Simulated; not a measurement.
# C3H9FSi at 3 levels of theory: results, times and hardware

C3H9FSi (SMILES CC(C)(F)[SiH3]) has 14 atoms, and is taken here as neutral and with spin multiplicity 3, which need not be its ground state. A run at the B97/aug-cc-pVTZ level (441 basis functions) finished in 74 s, on 4 threads of an Arm Neoverse V2. Every run below took under five minutes.

Neighbour distances include: Si–C 1.91 Å, C–F 1.41 Å, C–C 1.51 Å, Si–H 1.49 Å. Single points, computed with an electronic-structure code. Settings: unrestricted. Each one ran with 4 threads of an Arm Neoverse V2.
- B97M-V (aug-cc-pVDZ, 200 functions; also forces): 2.7 min; energy −508.73236 hartree, dipole 0.68 D
- RPA@HF (6-31G*, 92 functions; 9 frozen orbitals): 2.9 s; energy −507.64773 hartree, correlation energy −0.75372 hartree

No ratio is drawn from the two times, since the runs differ in settings.

Another geometry was used too. Neighbour distances include: Si–C 1.90 Å, C–F 1.54 Å, C–C 1.49 to 1.70 Å, Si–H 1.23 to 1.50 Å. No bond of normal length joins C3H8FSi and H, which come within 1.34 Å. The geometry need not be a minimum. Single point with forces, computed with an electronic-structure code. Settings: aug-cc-pVTZ (441 functions); unrestricted. B97 took 74 s on 4 threads of an Arm Neoverse V2. Result: energy −508.61200 hartree, dipole 2.11 D.

The B97/aug-cc-pVTZ run was launched with `dft run in.yaml --threads 4 --pin off --events-out ev --progress --plain --max-ram 10444MiB`.

Each time is the wall time of a single run on a host shared with other jobs, which makes it rough. The program was a development build of December 2026, and later builds may differ in speed. Unless noted, its times include a search for a lower state from other starts. The results hold for the settings shown, and need not be converged.
